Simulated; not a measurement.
# AlSi2H2F2: results and run times by method

AlSi2H2F2 has 7 atoms, and is taken here as neutral and with spin multiplicity 2. A run at the r²SCAN-D4/def2-SVP level (92 basis functions) took 4.2 s, on 2 threads of an Intel Xeon Platinum 8259CL (Cascade Lake). Every run below took under ten seconds.

Neighbour distances include: Si–Si 2.27 Å, Al–Si 2.50 Å, Si–F 1.68 Å, Al–F 1.69 Å. Single points, computed with an electronic-structure code. Settings: unrestricted. Hardware for each run: 2 threads of an Intel Xeon Platinum 8259CL (Cascade Lake).

| Method | Basis | Energy (hartree) | Wall time | Notes |
| --- | --- | --- | --- | --- |
| r²SCAN-D4 | def2-SVP (92 functions) | −1021.69908 | 4.2 s | no search from other starts |
| HF | STO-3G (39 functions) | −1007.36068 | 2.3 s |  |

No ratio is drawn from the two times, since the runs differ in settings.

The r²SCAN-D4/def2-SVP run was launched with `dft run input.yaml --threads 2 --pin off --max-ram 4350MiB --events-out events.jsonl --progress --plain --runs-dir runs`.

Times are wall-clock times, each measured once on a host shared with other jobs, which makes it rough. The program was a development build of December 2026, and later builds may differ in speed. Unless noted, its times include a search for a lower state from other starts. Results belong to these settings; their convergence is not shown here.
